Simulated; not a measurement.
# Timings for CH2MgOSn: HF and r²SCAN

CH2MgOSn has 6 atoms, and is taken here as neutral and with spin multiplicity 1. A run at the r²SCAN-D4/def2-SVP level (82 basis functions) finished in 1.5 s, on 2 threads of an Arm Neoverse V2. Every run below took under ten seconds.

Neighbour distances include: Mg–Sn 2.74 Å, Sn–C 2.11 Å, Mg–O 2.00 Å, Mg–C 2.48 Å. Single points, computed with an electronic-structure code. Hardware for each run: 2 threads of an Arm Neoverse V2.
- r²SCAN-D4 (def2-SVP, 82 functions; no search from other starts; core potential): 1.5 s; energy −528.69190 hartree
- HF (STO-3G, 48 functions): 0.44 s; energy −6272.72869 hartree

No cost ratio is given, since the runs differ in settings.

The r²SCAN-D4/def2-SVP run was launched with `dft run input.yaml --threads 2 --pin off --max-ram 4350MiB --events-out events.jsonl --progress --plain --runs-dir runs`.

Each time is the wall time of a single run on a shared host, where other jobs can slow it. The times of the program are those of a development build of December 2026. Unless noted, its times include a search for a lower state from other starts. The results hold for the settings shown, and need not be converged.
